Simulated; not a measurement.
How long does CCSD(T) take for WHOCl2F3?

WHOCl2F3 (SMILES [OH][W]([F])([F])([F])([Cl])[Cl]) has 8 atoms, and is taken here as neutral and with spin multiplicity 1. A run at the CCSD(T)/def2-SVP level (129 basis functions) finished in 36 s, on 4 threads of an Arm Neoverse V1. Every run below took under a minute.

Neighbour distances: W–Cl 2.28 to 2.31 Å, W–F 1.85 Å, W–O 1.83 Å, O–H 0.96 Å. Single points, run with an electronic-structure code. Settings: core potential. Each one ran with 4 threads of an Arm Neoverse V1.

Method        Basis                       Energy (hartree)  Correlation energy (hartree)  HOMO–LUMO gap (eV)  Dipole (D)  Wall time  Notes
BLYP-D4       def2-TZVPP (278 functions)  −1363.32272       –                             3.02                –           4.2 s
revPBE-D4     def2-TZVPP (278 functions)  −1363.13964       –                             3.09                –           3.7 s
B97M-V        def2-TZVPP (278 functions)  −1362.97476       –                             3.48                –           16 s
r²SCAN-D4     def2-TZVPP (278 functions)  −1363.17674       –                             3.39                3.15        10 s       also forces
CAM-B3LYP-D4  def2-TZVPP (278 functions)  −1363.22198       –                             7.47                –           7.0 s
HSE06-D4      def2-TZVPP (278 functions)  −1362.62366       –                             4.31                –           7.5 s
PBE0-D4       def2-TZVPP (278 functions)  −1362.65486       –                             5.09                –           7.0 s
B2PLYP        def2-TZVPP (278 functions)  −1362.75002       –                             –                   –           12 s       14 frozen orbitals
MP2           def2-TZVPP (278 functions)  −1361.44824       −1.88623                      –                   –           8.0 s      14 frozen orbitals
RPA@PBE       def2-TZVPP (278 functions)  −1362.22368       −2.80392                      –                   –           15 s       14 frozen orbitals
CCSD(T)       def2-SVP (129 functions)    −1360.15939       −1.43614                      –                   –           36 s       14 frozen orbitals

At the same numerical settings on the same kind of machine, B2PLYP/def2-TZVPP took about 2.9 times as long as BLYP-D4/def2-TZVPP, MP2/def2-TZVPP about 1.9 times and RPA@PBE/def2-TZVPP about 3.4 times. No ratio to BLYP-D4/def2-TZVPP is drawn for r²SCAN-D4/def2-TZVPP or CCSD(T)/def2-SVP, since the runs differ in settings.

The CCSD(T)/def2-SVP run was launched with:
    dft run in.yaml --threads 4 --pin off --events-out ev --progress --plain --max-ram 11315MiB

Each time is the wall time of a single run on a host shared with other jobs, which makes it rough. The times of the program are those of a development build of December 2026. Unless noted, its times include a search for a lower state from other starts. The results hold for the settings shown, and need not be converged.
